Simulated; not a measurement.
# What LDA and r²SCAN cost for La3Si

The system is a crystal of composition La3Si. A run at the r²SCAN level (4 atoms, 8×8×8 k mesh) took 11 s, on 2 threads of an Arm Neoverse V1. Every run below took under a minute.

Cell: 4 atoms, space group Pm-3m, edges of 4.865 Å, angles of 90°, 28.78 Å³ per atom. Single points with forces, stress and populations, run with an electronic-structure code. Settings: an 8×8×8 k mesh; no spin polarisation. Hardware for each run: 2 threads of an Arm Neoverse V1.
- LDA (plane waves to 420 eV with PAW): 4.8 s; no gap, pressure −4.2 GPa
- PBEsol (plane waves to 420 eV with PAW): 4.8 s; no gap, pressure −2.8 GPa
- r²SCAN (plane waves to 500 eV with PAW; also fields on a grid): 11 s; no gap, pressure 0.1 GPa

No ratio to LDA is drawn for r²SCAN, since the runs differ in settings.

The r²SCAN run was launched with `dft run input.yaml --threads 2 --pin off --max-ram 2662MiB --backend cpu --events-out ev --progress --plain --runs-dir out`.

Times are wall-clock times, each measured once on a shared host, where other jobs can slow it. The program was a development build of December 2026, and later builds may differ in speed. Results belong to these settings; their convergence is not shown here.
